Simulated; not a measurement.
# Al2H2O2F4: results and run times by method

Al2H2O2F4 has 10 atoms, and is taken here with a charge of −1 and with spin multiplicity 2. A run at the r²SCANh/cc-pVTZ-DK level (276 basis functions) took 52 s, on 4 threads of an Arm Neoverse V2. Every run below took under a minute.

Neighbour distances: Al–Al 2.75 Å, Al–F 1.64 Å, Al–O 1.82 Å, O–H 0.96 Å. Single points, computed with an electronic-structure code. Hardware for each run: 4 threads of an Arm Neoverse V2.
- revPBE0 (STO-3G, 50 functions; unrestricted; also forces): 1.4 s; energy −1021.92035 hartree
- r²SCANh (cc-pVTZ-DK, 276 functions; restricted open-shell): 52 s; energy −1037.64134 hartree

No ratio is drawn from the two times, since the runs differ in settings.

The r²SCANh/cc-pVTZ-DK run was launched with `dft run in.yaml --threads 4 --pin off --events-out ev --progress --plain --max-ram 11315MiB`.

Each time is the wall time of a single run on a host shared with other jobs, which makes it rough. The program was a development build of December 2026, and later builds may differ in speed. Unless noted, its times include a search for a lower state from other starts. The results hold for the settings shown, and need not be converged.
